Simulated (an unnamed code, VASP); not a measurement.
# Si: results and run times by method

The system is a crystal of composition Si. A run at the G₀W₀@PBE level (4 atoms, 6×6×6 k mesh) took 53 s in the unnamed code, on one NVIDIA H100 GPU and 2 threads of an AMD EPYC 7R13 (Zen 3).

Cell: 4 atoms, space group I4/mmm, edges of 5.081 Å, angles of 98.2°, 98.2° and 135.5°, 21.26 Å³ per atom. Single points, computed with the unnamed code. Settings: a 6×6×6 k mesh; no spin polarisation.

| Method | Basis | Gap (eV) | Pressure (GPa) | Largest force (eV/Å) | Wall time | Hardware | Notes |
| --- | --- | --- | --- | --- | --- | --- | --- |
| PBE | PAW, 420 eV | 0.28 | 1.4 | 0.007 | 2.1 s | 1 thread, Arm Neoverse V1 | also forces and stress |
| r²SCAN | PAW (an earlier set), 500 eV | 0.40 | 0.1 | 0.003 | 9.5 s | 2 threads, AMD EPYC (Zen 3) | also forces and stress |
| HSE06 | PAW, 420 eV | 0.79 | 0.0 | 0.023 | 26 s | 1 × NVIDIA H100 + 2 threads, AMD EPYC 7R13 (Zen 3) | also forces, stress, bands on a path and fields on a grid |
| PBE0 | PAW, 420 eV | 1.43 | −0.2 | 0.028 | 20 s | 1 × NVIDIA H100 + 2 threads, AMD EPYC 7R13 (Zen 3) | also forces, stress and bands on a path |
| G₀W₀@HSE06 | PAW, 420 eV | 0.92 | – | – | 51 s | 1 × NVIDIA H100 + 2 threads, AMD EPYC 7R13 (Zen 3) | 253 empty bands; screening to 120 eV; contour deformation |
| G₀W₀@PBE | PAW, 420 eV | 0.74 | – | – | 53 s | 1 × NVIDIA H100 + 2 threads, AMD EPYC 7R13 (Zen 3) | 630 empty bands; screening to 220 eV; contour deformation |
| G₀W₀@PBEsol | PAW, 420 eV | 0.71 | – | – | 59 s | 1 × NVIDIA H100 + 2 threads, AMD EPYC 7R13 (Zen 3) | 630 empty bands; screening to 220 eV; contour deformation |

No ratio to PBE is drawn for the higher levels, since the runs differ in hardware and settings. From PBE to HSE06 the gap goes from 0.28 to 0.79 eV. The 0.92 eV of G₀W₀@HSE06 is a quasiparticle gap; its starting point has 0.79 eV.

Starting cell: 1 atom, space group I4/mmm, edges of 2.653 Å, angles of 104.3°, 104.3° and 120.3°, 13.98 Å³ per atom. Relaxations of cell and atoms, computed with VASP 6.6.1. Settings: plane waves to 600 eV with PAW (Si); no spin polarisation.

| Method | k mesh | Relaxed volume (Å³/atom) | Gap (eV) | Hardware |
| --- | --- | --- | --- | --- |
| LDA | 16×16×16 | 13.98 | none | 1 MPI rank, Intel Xeon 6975P-C (Granite Rapids) |
| r²SCAN-D4 | 16×16×16 | 13.74 | none | 1 MPI rank, Intel Xeon 6975P-C (Granite Rapids) |
| HF | 7×7×7 | 15.67 | none | 1 MPI rank, Intel Xeon 6975P-C (Granite Rapids) |
| B3LYP | 7×7×7 | 15.70 | none | 1 MPI rank, AMD EPYC 9R45 (Zen 5) |

The cell relaxes to 13.74 Å³ per atom with r²SCAN-D4, against 13.98 with LDA.

Another cell: 4 atoms, space group I4/mmm, edges of 5.166 Å, angles of 98.2°, 98.2° and 135.5°, 22.34 Å³ per atom. Single point, run with the unnamed code. Settings: plane waves to 490 eV with norm-conserving potentials; a 4×4×4 k mesh; no spin polarisation. RPA@PBE (response to 217 eV, extrapolated) took 3.4 min on one NVIDIA H100 GPU and 2 threads of an AMD EPYC 7R13 (Zen 3). Result: correlation energy −6.224 eV/atom.

Each step of the B3LYP run was launched with `mpirun -np 1 vasp_std > vasp.out`.

Each time is the wall time of a single run on a shared host, where other jobs can slow it. Other jobs may have used the GPU too. The unnamed code was a development build of December 2026, and later builds may differ in speed. Gaps are read on the k mesh, which can miss the band edges. The results hold for the settings shown, and need not be converged.
